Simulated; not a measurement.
# The cost of calculations on SnHOCl

SnHOCl has 4 atoms, and is taken here with a charge of −1 and with spin multiplicity 2. A run at the HSE06-D3(BJ)/def2-TZVP level (124 basis functions) needed 1.6 s, on 4 threads of an Arm Neoverse V2. Every run below took under ten seconds.

Neighbour distances: Sn–Cl 2.36 Å, Sn–O 1.97 Å, O–H 0.96 Å. Single points with forces, computed with an electronic-structure code. Settings: unrestricted; core potential. Each one ran with 4 threads of an Arm Neoverse V2.
- wPBEh (def2-mTZVPP, 92 functions; scalar-relativistic): 4.4 s; energy −751.57680 hartree
- HSE06-D3(BJ) (def2-TZVP, 124 functions): 1.6 s; energy −750.24989 hartree

No cost ratio is given, since the runs differ in settings.

The HSE06-D3(BJ)/def2-TZVP run was launched with `dft run in.yaml --threads 4 --pin off --events-out ev --progress --plain --max-ram 10444MiB`.

Times are wall-clock times, each measured once on a host shared with other jobs, which makes it rough. The times of the program are those of a development build of December 2026. Unless noted, its times include a search for a lower state from other starts. Results belong to these settings; their convergence is not shown here.
